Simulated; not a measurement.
# How long does B3LYP take for WH5OBrClF?

WH5OBrClF has 10 atoms, and is taken here as neutral and with spin multiplicity 1. A geometry optimisation at the B3LYP-D4/def2-SVP level (135 basis functions) finished in 87 s, on 4 threads of an Arm Neoverse V2. Every run below took under five minutes.

Neighbour distances at the start include: W–Cl 2.36 Å, W–F 1.85 Å, W–O 1.90 Å, W–H 1.67 to 1.72 Å. No bond of normal length joins WH4OClF and HBr, which come within 2.21 Å. Geometry optimisation, run with an electronic-structure code. Settings: def2-SVP (135 functions); core potential. B3LYP-D4 took 87 s on 4 threads of an Arm Neoverse V2. Result: energy −3279.10440 hartree, dipole 4.18 D.

Neighbour distances at the start include: W–Cl 2.41 Å, W–F 1.85 Å, W–O 1.87 Å, W–H 1.68 to 1.69 Å. No bond of normal length joins WH4OClF and HBr, which come within 2.12 Å. Geometry optimisation, run with an electronic-structure code. Settings: def2-SVP (135 functions); core potential. LDA took 37 s on 4 threads of an Arm Neoverse N1. Result: energy −3272.64425 hartree, dipole 3.29 D.

The B3LYP-D4 run was launched with `dft run input.yaml --threads 4 --pin off --max-ram 5120MiB --backend cpu --events-out ev --progress --plain --runs-dir out`.

Times are wall-clock times, each measured once on a host shared with other jobs, which makes it rough. The program was a development build of December 2026, and later builds may differ in speed. Unless noted, its times include a search for a lower state from other starts. Results belong to these settings; their convergence is not shown here.
